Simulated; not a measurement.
# Timings for Li8WO6: PBE and r²SCAN

The system is a crystal of composition Li8WO6. A run at the r²SCAN level (15 atoms, 7×7×7 k mesh) finished in 1.9 min, on 1 thread of an Intel Xeon 6975P-C (Granite Rapids).

Cell: 15 atoms, space group R-3, edges of 6.078 Å, angles of 54°, 9.11 Å³ per atom. Single points with forces, stress, populations and field gradients, computed with an electronic-structure code. Settings: a 7×7×7 k mesh; spin-polarised. Each run used 1 thread of an Intel Xeon 6975P-C (Granite Rapids).

| Method | Basis | Gap (eV) | Pressure (GPa) | Largest force (eV/Å) | Net moment (μB) | Wall time |
| --- | --- | --- | --- | --- | --- | --- |
| PBE | PAW, 420 eV | none | −4.6 | 0.362 | 2.00 | 46 s |
| r²SCAN | PAW, 500 eV | 0.45 | −7.8 | 0.480 | 2.00 | 1.9 min |

No ratio is drawn from the two times, since the runs differ in settings.

The r²SCAN run was launched with `dft run input.yaml --threads 1 --pin off --max-ram 2560MiB --backend cpu --events-out ev --progress --plain --runs-dir out`.

Times are wall-clock times, each measured once on a host shared with other jobs, which makes it rough. The program was a development build of December 2026, and later builds may differ in speed. With spin, its times can include a search for a lower state. Gaps are read on the k mesh, which can miss the band edges. Results belong to these settings; their convergence is not shown here.
